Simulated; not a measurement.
What ωB97X and B2PLYP cost for C4H4N2

C4H4N2 has 10 atoms, and is taken here with a charge of −1 and with spin multiplicity 2. A run at the B2PLYP/cc-pVDZ level (104 basis functions) needed 28 s, on 1 thread of an Arm Neoverse V1.

Neighbour distances: C–N 1.33 Å, C–C 1.39 Å, C–H 1.09 Å. Single points, computed with an electronic-structure code. Settings: unrestricted. Each one ran with 1 thread of an Arm Neoverse V1.

Method  Basis                        Energy (hartree)  Wall time  Notes
ωB97X   aug-cc-pVDZ (174 functions)  −264.26303        1.9 min
B2PLYP  cc-pVDZ (104 functions)      −264.01923        28 s       6 frozen orbitals

No ratio is drawn from the two times, since the runs differ in settings.

The B2PLYP/cc-pVDZ run was launched with:
    dft run molecule.yaml --threads 1 --pin off --max-ram 3480MiB --events-out events.jsonl --progress --plain --runs-dir runs

Each time is the wall time of a single run on a host shared with other jobs, which makes it rough. The program was a development build of December 2026, and later builds may differ in speed. Unless noted, its times include a search for a lower state from other starts. Results belong to these settings; their convergence is not shown here.
